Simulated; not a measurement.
# How long does r²SCAN take for MgNb4VO12?

The system is a periodic cell of composition MgNb4VO12. A run at the r²SCAN level (18 atoms, 5×4×3 k mesh) took 6.3 min, on 2 threads of an Arm Neoverse V2. Every run below took under ten minutes.

Cell: 18 atoms, space group P1, edges of 5.316, 5.662 and 7.771 Å, angles of 85.1°, 89.9° and 89.8°, 12.95 Å³ per atom. Single points with forces, stress, populations and field gradients, computed with an electronic-structure code. Settings: a 5×4×3 k mesh; spin-polarised. Hardware for each run: 2 threads of an Arm Neoverse V2.
- PBE (plane waves to 420 eV with PAW): 3.2 min; gap 0.46 eV, pressure −5.2 GPa, largest force 0.581 eV/Å, net moment 3.00 μB
- r²SCAN (plane waves to 500 eV with PAW): 6.3 min; gap 0.72 eV, pressure −9.3 GPa, largest force 0.576 eV/Å, net moment 3.00 μB

No ratio is drawn from the two times, since the runs differ in settings. The forces show that the atoms are well away from equilibrium.

The r²SCAN run was launched with `dft run input.yaml --threads 2 --pin off --max-ram 5120MiB --backend cpu --events-out ev --progress --plain --runs-dir out`.

Each time is the wall time of a single run on a host shared with other jobs, which makes it rough. The program was a development build of December 2026, and later builds may differ in speed. With spin, its times can include a search for a lower state. Gaps are read on the k mesh, which can miss the band edges. The results hold for the settings shown, and need not be converged.
